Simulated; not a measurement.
# Timings for Si2F2: r²SCAN, CCSD(T) and more

Si2F2 (SMILES F[Si](F)=[Si]) has 4 atoms, and is taken here as neutral and with spin multiplicity 1. A run at the CCSD(T)/def2-TZVPP level (146 basis functions) finished in 20 s, on 1 thread of an Intel Xeon 6975P-C (Granite Rapids).

Neighbour distances: Si–Si 2.24 Å, Si–F 1.61 Å. Single points, computed with an electronic-structure code. Each run used 1 thread of an Intel Xeon 6975P-C (Granite Rapids).
- PBE0 (def2-TZVPD, 166 functions; also forces): 4.8 s; energy −778.35901 hartree, HOMO–LUMO gap 1.86 eV, dipole 1.15 D
- CCSD(T) (def2-TZVPP, 146 functions; 12 frozen orbitals): 20 s; energy −777.60589 hartree, correlation energy −0.74086 hartree

No ratio is drawn from the two times, since the runs differ in settings.

Another geometry was used too. Neighbour distances: Si–Si 2.18 Å, Si–F 1.63 Å. Single point, computed with an electronic-structure code. Settings: def2-SVP (64 functions); no search from other starts. r²SCAN-D4 took 0.93 s on 1 thread of an Intel Xeon 6975P-C (Granite Rapids). Result: energy −778.18054 hartree, HOMO–LUMO gap 0.29 eV.

The CCSD(T)/def2-TZVPP run was launched with `dft run input.yaml --threads 1 --pin off --max-ram 2610MiB --events-out events.jsonl --progress --plain --runs-dir runs`.

Each time is the wall time of a single run on a shared host, where other jobs can slow it. The program was a development build of December 2026, and later builds may differ in speed. Unless noted, its times include a search for a lower state from other starts. Results belong to these settings; their convergence is not shown here.
